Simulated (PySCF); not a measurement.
C10H16FN at 3 levels of theory: results, times and hardware

C10H16FN (SMILES NC12CC3CC(C1)CC(F)(C3)C2) has 28 atoms, and is taken here as neutral and with spin multiplicity 1. An NMR calculation at the B3LYP/pcSseg-1 level (284 basis functions) finished in 2.7 min in PySCF, on 1 thread of an Intel Xeon Platinum 8375C (Ice Lake). Every run below took under ten minutes.

Neighbour distances include: C–F 1.40 Å, C–N 1.46 Å, C–C 1.52 to 1.54 Å, N–H 1.01 Å. NMR calculations, run with PySCF 2.14.0 (with in-house routines). Settings: pcSseg-1 (284 functions); density fitting. Hardware for each run: 1 thread of an Intel Xeon Platinum 8375C (Ice Lake).

Method  Mean C shielding (ppm)  Mean H shielding (ppm)  HOMO–LUMO gap (eV)  Wall time  Notes
PBE     130.2                   29.95                   5.44                5.0 min
B3LYP   130.3                   30.21                   7.22                2.7 min
PBE0    137.3                   30.11                   7.77                4.3 min    also fields on a grid

No ratio to PBE is drawn for B3LYP or PBE0, because of different settings or possibly different loads on the hosts. A busy host probably lengthened the runs of PBE, B3LYP and PBE0.

Times are wall-clock times, each measured once on a shared host, where other jobs can slow it. Results belong to these settings; their convergence is not shown here.
